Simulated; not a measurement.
# Timings for TlGaAs2: PBEsol and r²SCAN

The system is a crystal of composition TlGaAs2. A relaxation of cell and atoms at the r²SCAN level (4 atoms, 6×6×6 k mesh) finished in 4.6 min, on 1 thread of an Intel Xeon at 2.5 GHz (Skylake/Cascade Lake). Every run below took under five minutes.

Starting cell: 4 atoms, space group R3m, edges of 7.176 Å, angles of 33.6°, 25.15 Å³ per atom. Relaxation of cell and atoms, run with an electronic-structure code. Settings: plane waves to 500 eV with PAW; a 6×6×6 k mesh; no spin polarisation. r²SCAN took 4.6 min on 1 thread of an Intel Xeon at 2.5 GHz (Skylake/Cascade Lake). Result: relaxed volume 26.58 Å³/atom, no gap.

Starting cell: 4 atoms, space group R3m, edges of 7.302 Å, angles of 33.5°, 26.35 Å³ per atom. Relaxation of cell and atoms, computed with an electronic-structure code. Settings: plane waves to 420 eV with PAW; a 12×12×12 k mesh; no spin polarisation. PBEsol took 2.9 min on 1 thread of an Intel Xeon Platinum 8488C (Sapphire Rapids). Result: relaxed volume 26.32 Å³/atom, no gap.

The r²SCAN run was launched with `dft run input.yaml --threads 1 --pin off --max-ram 2560MiB --backend cpu --events-out ev --progress --plain --runs-dir out`.

Times are wall-clock times, each measured once on a host shared with other jobs, which makes it rough. The program was a development build of December 2026, and later builds may differ in speed. Results belong to these settings; their convergence is not shown here.
